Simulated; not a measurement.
# What PBE and r²SCAN cost for SrYGa3O7

The system is a periodic cell of composition SrYGa3O7. A run at the r²SCAN level (24 atoms, 3×3×5 k mesh) finished in 3.2 min, on 1 thread of an Arm Neoverse V1. Every run below took under five minutes.

Cell: 24 atoms, space group Cmm2, edges of 8.018, 8.018 and 5.298 Å, angles of 90°, 90° and 91.6°, 14.19 Å³ per atom. Single points with forces, stress, populations and field gradients, computed with an electronic-structure code. Settings: a 3×3×5 k mesh; no spin polarisation. Hardware for each run: 1 thread of an Arm Neoverse V1.

| Method | Basis | Gap (eV) | Pressure (GPa) | Largest force (eV/Å) | Wall time |
| --- | --- | --- | --- | --- | --- |
| PBE | PAW, 420 eV | 3.19 | −0.1 | 0.163 | 1.8 min |
| r²SCAN | PAW, 500 eV | 3.73 | −4.7 | 0.401 | 3.2 min |

No ratio is drawn from the two times, since the runs differ in settings.

The r²SCAN run was launched with `dft run input.yaml --threads 1 --pin off --max-ram 2560MiB --backend cpu --events-out ev --progress --plain --runs-dir out`.

Times are wall-clock times, each measured once on a host shared with other jobs, which makes it rough. The program was a development build of December 2026, and later builds may differ in speed. Gaps are read on the k mesh, which can miss the band edges. The results hold for the settings shown, and need not be converged.
